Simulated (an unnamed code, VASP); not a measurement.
# What r²SCAN cost for Mg3ZnS4

The system is a crystal of composition Mg3ZnS4. A relaxation of cell and atoms at the r²SCAN+rVV10 level (8 atoms, 6×4×4 k mesh) finished in 56 min in VASP, with 1 MPI rank on an Intel Xeon.

Starting cell: 8 atoms, space group Pmmm, edges of 3.639, 5.145 and 7.269 Å, angles of 90°, 17.01 Å³ per atom. Relaxation of cell and atoms, run with VASP 6.6.1. Settings: plane waves to 660 eV with PAW (Mg, S, Zn); a 6×4×4 k mesh; no spin polarisation. r²SCAN+rVV10 took 56 min with 1 MPI rank on an Intel Xeon. Result: relaxed volume 17.07 Å³/atom, gap 1.64 eV.

The time of r²SCAN+rVV10 includes a first relaxation with PBE, which took 9.3 min.

Starting cell: 8 atoms, edges of 3.584, 5.223 and 7.266 Å, angles of 89.8°, 89.5° and 89.9°, 17.00 Å³ per atom. Relaxation of cell and atoms, run with the unnamed code. Settings: plane waves to 420 eV with PAW; a 6×4×4 k mesh; no spin polarisation. PBEsol result: relaxed volume 17.01 Å³/atom, gap 1.08 eV.

Each step of the r²SCAN+rVV10 run was launched with `mpirun -np 1 vasp_std > vasp.out`.

Each time is the wall time of a single run on a shared host, where other jobs can slow it. The unnamed code was a development build of December 2026. Gaps are read on the k mesh, which can miss the band edges. Results belong to these settings; their convergence is not shown here.
